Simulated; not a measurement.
# The cost of calculations on AlH2O2F2

AlH2O2F2 has 7 atoms, and is taken here as neutral and with spin multiplicity 2. A geometry optimisation at the B3LYP-D4/def2-SVP level (84 basis functions) needed 20 s, on 2 threads of an Arm Neoverse V1.

Neighbour distances at the start: Al–F 1.62 to 1.66 Å, Al–O 1.81 to 1.82 Å, O–H 0.98 to 0.99 Å. Geometry optimisation, computed with an electronic-structure code. Settings: def2-SVP (84 functions); unrestricted. B3LYP-D4 took 20 s on 2 threads of an Arm Neoverse V1. Result: energy −593.59822 hartree, dipole 4.42 D.

Neighbour distances at the start: Al–F 1.65 to 1.67 Å, Al–O 1.77 to 1.78 Å, O–H 1.00 Å. Geometry optimisation, run with an electronic-structure code. Settings: 6-31G* (83 functions); unrestricted. LDA took 15 s on 2 threads of an Intel Xeon Platinum 8259CL (Cascade Lake). Result: energy −590.49001 hartree, dipole 3.22 D.

The B3LYP-D4/def2-SVP run was launched with `dft run input.yaml --threads 2 --pin off --max-ram 3072MiB --backend cpu --events-out ev --progress --plain --runs-dir out`.

Times are wall-clock times, each measured once on a host shared with other jobs, which makes it rough. The program was a development build of December 2026, and later builds may differ in speed. Unless noted, its times include a search for a lower state from other starts. The results hold for the settings shown, and need not be converged.
